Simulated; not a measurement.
# How long does r²SCAN take for C4H6N2OS2?

C4H6N2OS2 (SMILES CCS(=O)c1ncns1) has 15 atoms, and is taken here as neutral and with spin multiplicity 1. A run at the r²SCAN-D4/def2-SVP level (164 basis functions) needed 3.3 s, on 4 threads of an Arm Neoverse V1. Every run below took under ten seconds.

Neighbour distances include: S–O 1.46 Å, N–S 1.63 Å, C–S 1.74 to 1.86 Å, C–N 1.30 to 1.34 Å. Single points, computed with an electronic-structure code. Each one ran with 4 threads of an Arm Neoverse V1.

| Method | Basis | Energy (hartree) | Wall time | Notes |
| --- | --- | --- | --- | --- |
| r²SCAN-D4 | def2-SVP (164 functions) | −1136.34209 | 3.3 s | no search from other starts |
| HF | STO-3G (59 functions) | −1120.59375 | 0.34 s |  |

No ratio is drawn from the two times, since the runs differ in settings.

The r²SCAN-D4/def2-SVP run was launched with `dft run input.yaml --threads 4 --pin off --max-ram 7830MiB --events-out events.jsonl --progress --plain --runs-dir runs`.

Times are wall-clock times, each measured once on a host shared with other jobs, which makes it rough. The program was a development build of December 2026, and later builds may differ in speed. Unless noted, its times include a search for a lower state from other starts. Results belong to these settings; their convergence is not shown here.
